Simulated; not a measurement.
# The cost of calculations on C5H8O2

C5H8O2 (SMILES C=CC(=O)OCC) has 15 atoms, and is taken here as neutral and with spin multiplicity 3, which need not be its ground state. A run at the B3LYP/6-31G* level (121 basis functions) finished in 26 s, on 1 thread of an Intel Xeon 6975P-C (Granite Rapids). Every run below took under a minute.

Neighbour distances: C–O 1.21 to 1.43 Å, C–C 1.33 to 1.50 Å, C–H 1.08 to 1.09 Å. Single points, computed with an electronic-structure code. Settings: unrestricted. Each one ran with 1 thread of an Intel Xeon 6975P-C (Granite Rapids).

| Method | Basis | Energy (hartree) | Wall time |
| --- | --- | --- | --- |
| HF | 3-21G (79 functions) | −341.68573 | 4.5 s |
| B3LYP | 6-31G* (121 functions) | −345.63688 | 26 s |

No cost ratio is given, since the runs differ in settings.

The B3LYP/6-31G* run was launched with `dft run molecule.yaml --threads 1 --pin off --max-ram 3480MiB --events-out events.jsonl --progress --plain --runs-dir runs`.

Times are wall-clock times, each measured once on a host shared with other jobs, which makes it rough. The times of the program are those of a development build of December 2026. Unless noted, its times include a search for a lower state from other starts. Results belong to these settings; their convergence is not shown here.
